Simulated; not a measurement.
# How long does CCSD(T) take for Si2O2?

Si2O2 has 4 atoms, and is taken here with a charge of +1 and with spin multiplicity 2. A run at the CCSD(T)/def2-TZVPP level (146 basis functions) took 29 s, on 4 threads of an Arm Neoverse V1, building on an earlier run. Every run below took under a minute.

Neighbour distances: Si–O 1.52 to 1.73 Å. Single points, run with an electronic-structure code. Settings: unrestricted; no search from other starts; started from an earlier run. Each run used 4 threads of an Arm Neoverse V1.

| Method | Basis | Energy (hartree) | Correlation energy (hartree) | Wall time | Notes |
| --- | --- | --- | --- | --- | --- |
| BLYP-D4 | def2-TZVP (136 functions) | −729.26329 | – | 1.3 s |  |
| PBE-D4 | def2-TZVP (136 functions) | −728.80424 | – | 1.2 s | also forces |
| r²SCAN-D4 | def2-TZVP (136 functions) | −729.11503 | – | 2.7 s |  |
| B3LYP-D4 | def2-TZVP (136 functions) | −729.28752 | – | 1.6 s |  |
| PBE0-D4 | def2-TZVP (136 functions) | −728.83571 | – | 1.9 s |  |
| CCSD(T) | def2-TZVPP (146 functions) | −728.09826 | −0.66310 | 29 s | 12 frozen orbitals |

No ratio to PBE-D4/def2-TZVP is drawn for the higher levels, since the runs differ in settings.

The CCSD(T)/def2-TZVPP run was launched with `dft run in.yaml --threads 4 --pin off --events-out ev --progress --plain --max-ram 3916MiB`.

Times are wall-clock times, each measured once on a host shared with other jobs, which makes it rough. The times of the program are those of a development build of December 2026. Results belong to these settings; their convergence is not shown here.
